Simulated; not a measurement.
# CH7AlSSi2: results and run times by method

CH7AlSSi2 (SMILES [SH][Al]1[SiH2]C[SiH2]1) has 12 atoms, and is taken here as neutral and with spin multiplicity 1. A run at the CCSD(T)/def2-TZVPP level (297 basis functions) finished in 2.6 min, on 4 threads of an Arm Neoverse V2. Every run below took under five minutes.

Neighbour distances include: Al–S 2.18 Å, Al–Si 2.45 Å, Si–C 1.91 Å, S–H 1.34 Å. Single points, run with an electronic-structure code. Hardware for each run: 4 threads of an Arm Neoverse V2.

| Method | Basis | Energy (hartree) | Correlation energy (hartree) | HOMO–LUMO gap (eV) | Dipole (D) | Wall time | Notes |
| --- | --- | --- | --- | --- | --- | --- | --- |
| PBE-D4 | def2-TZVPP (297 functions) | −1261.35540 | – | 2.82 | 0.84 | 3.2 s | also forces |
| r²SCAN-D4 | def2-TZVPP (297 functions) | −1261.88209 | – | 3.15 | 0.87 | 6.0 s | also forces |
| B3LYP-D4 | def2-TZVPP (297 functions) | −1262.11420 | – | 4.20 | 0.83 | 6.5 s | also forces |
| PBE0-D4 | def2-TZVPP (297 functions) | −1261.47680 | – | 4.50 | – | 4.1 s |  |
| ωB97X-V | def2-TZVPP (297 functions) | −1261.80811 | – | 8.55 | – | 10 s |  |
| B2PLYP | def2-TZVPP (297 functions) | −1261.47933 | – | – | – | 7.0 s | 21 frozen orbitals |
| MP2 | def2-QZVPP (547 functions) | −1260.09645 | −0.71653 | – | – | 26 s | 21 frozen orbitals |
| CCSD(T) | def2-TZVPP (297 functions) | −1260.11448 | −0.77148 | – | – | 2.6 min | 21 frozen orbitals |

With matching settings and hardware, r²SCAN-D4/def2-TZVPP took about 1.9 times as long as PBE-D4/def2-TZVPP, and B3LYP-D4/def2-TZVPP about 2.1 times. No ratio to PBE-D4/def2-TZVPP is drawn for the other higher levels, since the runs differ in settings.

The CCSD(T)/def2-TZVPP run was launched with `dft run in.yaml --threads 4 --pin off --events-out ev --progress --plain --max-ram 10444MiB`.

Times are wall-clock times, each measured once on a host shared with other jobs, which makes it rough. The program was a development build of December 2026, and later builds may differ in speed. Unless noted, its times include a search for a lower state from other starts. The results hold for the settings shown, and need not be converged.
